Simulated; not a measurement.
# C10H25NbO5 at 3 levels of theory: results, times and hardware

C10H25NbO5 has 41 atoms, and is taken here as neutral and with spin multiplicity 3, which need not be its ground state. A run at the PBE0-D4/def2-TZVP level (655 basis functions) finished in 20 s, on one NVIDIA H100 GPU and 2 threads of an AMD EPYC 7R13 (Zen 3). Every run below took under a minute.

Neighbour distances: Nb–O 1.91 to 1.94 Å, C–O 1.40 to 1.41 Å, C–C 1.52 to 1.53 Å, C–H 1.11 to 1.12 Å. Single points, computed with an electronic-structure code. Settings: def2-TZVP (655 functions); unrestricted; no search from other starts; density fitting; core potential. Each one ran with one NVIDIA H100 GPU and 2 threads of an AMD EPYC 7R13 (Zen 3).
- PBE-D4 (started from an earlier run): 19 s; energy −828.70429 hartree
- r²SCAN-D4 (started from an earlier run): 24 s; energy −829.20885 hartree
- PBE0-D4: 20 s; energy −828.69725 hartree

No ratio to PBE-D4 is drawn for r²SCAN-D4 or PBE0-D4, because of different settings or a start from an earlier run.

The PBE0-D4 run was launched with `dft run in.yaml --threads 2 --pin off --events-out ev --progress --plain --max-ram 32768MiB --backend cuda --devices 0, --max-vram 18GiB`.

Each time is the wall time of a single run on a host shared with other jobs, which makes it rough. Other jobs may have used the GPU too. The program was a development build of December 2026, and later builds may differ in speed. The results hold for the settings shown, and need not be converged.
